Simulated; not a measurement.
# C6H8Cl2 at 2 levels of theory: results, times and hardware

C6H8Cl2 (SMILES ClC=C1CC(CCl)C1) has 16 atoms, and is taken here as neutral and with spin multiplicity 1. A run at the r²SCAN-D4/def2-SVP level (160 basis functions) needed 2.1 s, on 4 threads of an Arm Neoverse V2. Every run below took under ten seconds.

Neighbour distances: C–Cl 1.73 to 1.79 Å, C–C 1.32 to 1.55 Å, C–H 1.08 to 1.09 Å. Single points, run with an electronic-structure code. Each one ran with 4 threads of an Arm Neoverse V2.

| Method | Basis | Energy (hartree) | Wall time | Notes |
| --- | --- | --- | --- | --- |
| r²SCAN-D4 | def2-SVP (160 functions) | −1153.15033 | 2.1 s | no search from other starts |
| HF | STO-3G (56 functions) | −1138.21723 | 0.22 s |  |

No ratio is drawn from the two times, since the runs differ in settings.

The r²SCAN-D4/def2-SVP run was launched with `dft run input.yaml --threads 4 --pin off --max-ram 7830MiB --events-out events.jsonl --progress --plain --runs-dir runs`.

Times are wall-clock times, each measured once on a host shared with other jobs, which makes it rough. The times of the program are those of a development build of December 2026. Unless noted, its times include a search for a lower state from other starts. Results belong to these settings; their convergence is not shown here.
